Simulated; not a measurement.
# Ge3H4O8: results and run times by method

Ge3H4O8 has 15 atoms, and is taken here with a charge of −1 and with spin multiplicity 2. A run at the B3LYP-D4/def2-SVP level (228 basis functions) took 41 s, on 4 threads of an Intel Xeon at 2.5 GHz, building on an earlier run. Every run below took under a minute.

Neighbour distances include: Ge–Ge 2.55 Å, Ge–O 1.80 to 1.84 Å, O–O 1.39 to 1.52 Å, Ge–H 1.53 Å. Single points, computed with an electronic-structure code. Settings: def2-SVP (228 functions); unrestricted; no search from other starts. Each one ran with 4 threads of an Intel Xeon at 2.5 GHz.

| Method | Energy (hartree) | Wall time | Notes |
| --- | --- | --- | --- |
| PBE-D4 | −6832.47873 | 19 s | started from an earlier run |
| B3LYP-D4 | −6834.13053 | 41 s | started from an earlier run |
| PBE0-D4 | −6832.57904 | 58 s |  |

No ratio to PBE-D4 is drawn for B3LYP-D4 or PBE0-D4, because of different settings or a start from an earlier run. The highest filled level lies above zero in at least one run, where the extra charge is then held only by the finite basis.

The B3LYP-D4 run was launched with `dft run in.yaml --threads 4 --pin off --events-out ev --progress --plain --max-ram 6963MiB`.

Each time is the wall time of a single run on a host shared with other jobs, which makes it rough. The program was a development build of December 2026, and later builds may differ in speed. The results hold for the settings shown, and need not be converged.
